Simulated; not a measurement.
Be11 at 7 levels of theory: results, times and hardware

Be11 has 11 atoms, and is taken here with a charge of +1 and with spin multiplicity 2. A run at the MP2/def2-TZVP level (209 basis functions) took 14 s, on 4 threads of an Arm Neoverse V2, building on an earlier run.

Neighbour distances: Be–Be 2.06 to 2.33 Å. Single points, run with an electronic-structure code. Settings: unrestricted. Hardware for each run: 4 threads of an Arm Neoverse V2.

Method  Basis                      Energy (hartree)  Correlation energy (hartree)  Wall time  Notes
LDA     def2-TZVP (209 functions)  −159.65193        –                             2.4 s      no search from other starts; started from an earlier run
PBE     6-31G* (154 functions)     −161.54376        –                             16 s       also forces
r²SCAN  def2-TZVP (209 functions)  −161.77986        –                             27 s       no search from other starts; started from an earlier run
HF      def2-TZVP (209 functions)  −160.54883        –                             12 s       no search from other starts; started from an earlier run
PBE0    def2-TZVP (209 functions)  −161.59497        –                             16 s       no search from other starts; started from an earlier run
B2PLYP  def2-TZVP (209 functions)  −161.71086        –                             51 s       no frozen orbitals; no search from other starts; started from an earlier run
MP2     def2-TZVP (209 functions)  −161.36157        −0.81274                      14 s       no frozen orbitals; no search from other starts; started from an earlier run

No ratio to PBE/6-31G* is drawn for the higher levels, since the runs differ in settings. ⟨S²⟩ of the unrestricted determinant reaches 2.04, against 0.75 for a pure spin state.

The MP2/def2-TZVP run was launched with:
    dft run in.yaml --threads 4 --pin off --events-out ev --progress --plain --max-ram 4787MiB

Times are wall-clock times, each measured once on a host shared with other jobs, which makes it rough. The times of the program are those of a development build of December 2026. Unless noted, its times include a search for a lower state from other starts. Results belong to these settings; their convergence is not shown here.
